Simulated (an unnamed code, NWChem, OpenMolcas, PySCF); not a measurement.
# CH4N2S at 10 levels of theory: results, times and hardware

CH4N2S has 8 atoms, and is taken here with a charge of −1 and with spin multiplicity 2. A run at the CCSD(T)/def2-SVPD level (119 basis functions) took 5.8 min in the unnamed code, on 1 thread of an Arm Neoverse V1.

Neighbour distances: C–S 1.66 Å, C–N 1.35 Å, N–H 1.00 to 1.01 Å. Single points, run with the unnamed code. Settings: unrestricted. Hardware for each run: 1 thread of an Arm Neoverse V1.

| Method | Basis | Energy (hartree) | Correlation energy (hartree) | Wall time | Notes |
| --- | --- | --- | --- | --- | --- |
| BLYP | def2-SVPD (119 functions) | −547.91051 | – | 83 s |  |
| PBE | def2-SVPD (119 functions) | −547.62055 | – | 44 s |  |
| r²SCAN | def2-SVPD (119 functions) | −547.85084 | – | 85 s |  |
| HF | def2-SVPD (119 functions) | −546.34973 | – | 23 s |  |
| B3LYP | 6-31G* (72 functions) | −548.12742 | – | 14 s |  |
| PBE0 | def2-SVPD (119 functions) | −547.65293 | – | 69 s |  |
| MP2 | def2-SVPD (119 functions) | −546.98792 | −0.63818 | 22 s | 8 frozen orbitals |
| CCSD(T) | def2-SVPD (119 functions) | −547.04763 | −0.69789 | 5.8 min | 8 frozen orbitals |

No ratio to PBE/def2-SVPD is drawn for the higher levels, because of different settings or searches for a lower state. The highest filled level lies above zero in at least one run, where the extra charge is then held only by the finite basis. MP2/def2-SVPD gives 91 % of the correlation energy of CCSD(T)/def2-SVPD.

The geometry is the same as above. Single points, computed with PySCF 2.14.0. Settings: def2-SVPD (119 functions); unrestricted.

| Method | Energy (hartree) | Hardware | Notes |
| --- | --- | --- | --- |
| PBE | −547.62055 | 1 thread, Arm Neoverse V1 |  |
| r²SCAN | −547.84901 | 1 thread, Arm Neoverse V1 |  |
| PBE0 | −547.65282 | 1 thread, Arm Neoverse V1 |  |
| B2PLYP | −547.67054 | 1 thread, Arm Neoverse V2 | 8 frozen orbitals |

The highest filled level lies above zero in at least one run, where the extra charge is then held only by the finite basis.

The geometry is the same as above. Single points, run with OpenMolcas 26.06. Settings: def2-SVPD (119 functions); unrestricted. Each run used 1 thread of an Arm Neoverse V2.

| Method | Energy (hartree) |
| --- | --- |
| PBE | −547.61576 |
| r²SCAN | −547.84930 |
| HF | −546.34120 |
| B3LYP | −547.98220 |

The highest filled level lies above zero in at least one run, where the extra charge is then held only by the finite basis.

The geometry is the same as above. Single points, computed with NWChem 7.3.0. Settings: def2-SVPD (119 functions); unrestricted.

| Method | Energy (hartree) | Correlation energy (hartree) | Hardware | Notes |
| --- | --- | --- | --- | --- |
| SVWN5 | −545.36408 | – | 1 thread, Intel Xeon at 2.6 GHz (Ice Lake) |  |
| r²SCAN | −547.84902 | – | 1 thread, AMD EPYC 9R45 (Zen 5) |  |
| HF | −546.34120 | – | 1 thread, Intel Xeon at 2.6 GHz (Ice Lake) |  |
| PBE0 | −547.65282 | – | 1 thread, AMD EPYC 9R45 (Zen 5) |  |
| B2PLYP | −547.67054 | – | 1 thread, Intel Xeon Platinum 8488C (Sapphire Rapids) | 8 frozen orbitals |
| MP2 | −546.98889 | −0.64769 | 1 thread, Intel Xeon at 2.6 GHz (Ice Lake) | 8 frozen orbitals |

The highest filled level lies above zero in at least one run, where the extra charge is then held only by the finite basis.

The CCSD(T)/def2-SVPD run was launched with `dft run input.yaml --threads 1 --pin off --max-ram 3480MiB --events-out events.jsonl --progress --plain --runs-dir runs`.

Times are wall-clock times, each measured once on a shared host, where other jobs can slow it. The unnamed code was a development build of December 2026, and later builds may differ in speed. Unless noted, its times include a search for a lower state from other starts. The results hold for the settings shown, and need not be converged.
